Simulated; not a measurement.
# Timings for C3H6K: HF and r²SCAN

C3H6K has 10 atoms, and is taken here as neutral and with spin multiplicity 2. A run at the r²SCAN-D4/def2-SVP level (96 basis functions) took 3.6 s, on 2 threads of an Arm Neoverse V2. Every run below took under ten seconds.

Neighbour distances: K–C 2.79 to 3.42 Å, C–C 1.51 Å, C–H 1.08 to 1.10 Å. Single points, computed with an electronic-structure code. Settings: unrestricted. Each run used 2 threads of an Arm Neoverse V2.
- r²SCAN-D4 (def2-SVP, 96 functions; no search from other starts): 3.6 s; energy −717.46702 hartree
- HF (STO-3G, 34 functions): 0.26 s; energy −708.69183 hartree

No cost ratio is given, since the runs differ in settings. ⟨S²⟩ of the unrestricted determinant reaches 1.26, against 0.75 for a pure spin state.

The r²SCAN-D4/def2-SVP run was launched with `dft run input.yaml --threads 2 --pin off --max-ram 4350MiB --events-out events.jsonl --progress --plain --runs-dir runs`.

Times are wall-clock times, each measured once on a shared host, where other jobs can slow it. The program was a development build of December 2026, and later builds may differ in speed. Unless noted, its times include a search for a lower state from other starts. Results belong to these settings; their convergence is not shown here.
